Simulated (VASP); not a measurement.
# MgZrH4: results and run times by method

The system is a crystal of composition MgZrH4. A run at the r²SCAN level (6 atoms, 12×12×6 k mesh) took 4.9 min in VASP, with 1 MPI rank on an Intel Xeon. Every run below took under ten minutes.

Cell: 6 atoms, space group P3m1, edges of 3.346, 3.346 and 5.889 Å, angles of 90°, 90° and 120°, 9.52 Å³ per atom. Single points with forces and stress, computed with VASP 6.6.1. Settings: a 12×12×6 k mesh; no spin polarisation. Hardware for each run: 1 MPI rank on an Intel Xeon.

| Method | Basis | Gap (eV) | Pressure (GPa) | Largest force (eV/Å) | Wall time |
| --- | --- | --- | --- | --- | --- |
| PBE | PAW (H, Mg, Zr_sv), 600 eV | none | −0.1 | 0.005 | 72 s |
| r²SCAN | PAW (H, Mg, Zr_sv), 660 eV | none | −1.0 | 0.090 | 4.9 min |

No ratio is drawn from the two times, since the runs differ in settings. The time of r²SCAN includes a first step with PBE, which took 72 s.

Each step of the r²SCAN run was launched with `mpirun -np 1 vasp_std > vasp.out`.

Each time is the wall time of a single run on a host shared with other jobs, which makes it rough. Results belong to these settings; their convergence is not shown here.
